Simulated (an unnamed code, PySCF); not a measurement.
# C5H7Cl: results and run times by method

C5H7Cl (SMILES C=C(C)C=CCl) has 13 atoms, and is taken here as neutral and with spin multiplicity 1. An NMR calculation at the B3LYP/pcSseg-1 level (144 basis functions) took 12 s in PySCF, on 1 thread of an Intel Xeon Platinum 8488C (Sapphire Rapids).

Neighbour distances: C–Cl 1.72 Å, C–C 1.34 to 1.50 Å, C–H 1.09 to 1.10 Å. NMR calculations, run with PySCF 2.14.0 (with in-house routines). Settings: pcSseg-1 (144 functions); density fitting. Hardware for each run: 1 thread of an Intel Xeon Platinum 8488C (Sapphire Rapids).
- KT2: 19 s; mean C shielding 77.3 ppm, mean H shielding 27.24 ppm, HOMO–LUMO gap 3.75 eV
- KT3: 17 s; mean C shielding 77.9 ppm, mean H shielding 27.40 ppm, HOMO–LUMO gap 3.77 eV
- B3LYP: 12 s; mean C shielding 64.8 ppm, mean H shielding 27.36 ppm, HOMO–LUMO gap 5.21 eV
- PBE0: 14 s; mean C shielding 70.6 ppm, mean H shielding 27.19 ppm, HOMO–LUMO gap 5.61 eV
- mPW1PW91: 16 s; mean C shielding 69.7 ppm, mean H shielding 27.24 ppm, HOMO–LUMO gap 5.62 eV

At the same numerical settings on the same kind of machine, PBE0 took about 0.71 times as long as KT2. A ratio under one can come from fewer iterations or a quieter host.

Another geometry was used too. Neighbour distances: C–Cl 1.72 Å, C–C 1.33 to 1.50 Å, C–H 1.08 to 1.09 Å. Single point, computed with the unnamed code. Settings: def2-SVP (123 functions); no search from other starts. r²SCAN-D4 result: energy −654.46615 hartree, HOMO–LUMO gap 4.08 eV.

The r²SCAN-D4/def2-SVP run was launched with `dft run input.yaml --threads 2 --pin off --max-ram 5220MiB --events-out events.jsonl --progress --plain --runs-dir runs`.

Times are wall-clock times, each measured once on a host shared with other jobs, which makes it rough. The unnamed code was a development build of December 2026. Results belong to these settings; their convergence is not shown here.
